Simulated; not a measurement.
# Timings for AsP: PBE, CCSD(T) and more

AsP has 2 atoms, and is taken here with a charge of +1 and with spin multiplicity 6, which need not be its ground state. A run at the CCSD(T)/def2-QZVPP level (159 basis functions) finished in 27 s, on 1 thread of an Arm Neoverse V2. Every run below took under a minute.

Neighbour distances: As–P 2.33 Å. Single points, computed with an electronic-structure code. Settings: def2-QZVPP (159 functions). Each one ran with 1 thread of an Arm Neoverse V2.

| Method | Energy (hartree) | Correlation energy (hartree) | Wall time | Notes |
| --- | --- | --- | --- | --- |
| BLYP | −2576.87763 | – | 3.8 s | unrestricted |
| PBE | −2576.32939 | – | 3.9 s | unrestricted |
| B97M-V | −2576.30755 | – | 14 s | unrestricted |
| r²SCAN | −2576.78243 | – | 11 s | unrestricted |
| HF | −2574.63820 | – | 4.9 s | unrestricted |
| B3LYP | −2576.87490 | – | 6.5 s | unrestricted |
| PBE0 | −2576.42119 | – | 6.5 s | unrestricted |
| ωB97M-V | −2576.67362 | – | 19 s | unrestricted |
| B2PLYP | −2576.28900 | – | 11 s | 19 frozen orbitals; unrestricted |
| CCSD(T) | −2574.84017 | −0.20587 | 27 s | 19 frozen orbitals; restricted open-shell |

No ratio to PBE is drawn for the higher levels, because of different settings or searches for a lower state.

The CCSD(T) run was launched with `dft run in.yaml --threads 1 --pin off --events-out ev --progress --plain --max-ram 2393MiB`.

Each time is the wall time of a single run on a host shared with other jobs, which makes it rough. The program was a development build of December 2026, and later builds may differ in speed. Unless noted, its times include a search for a lower state from other starts. The results hold for the settings shown, and need not be converged.
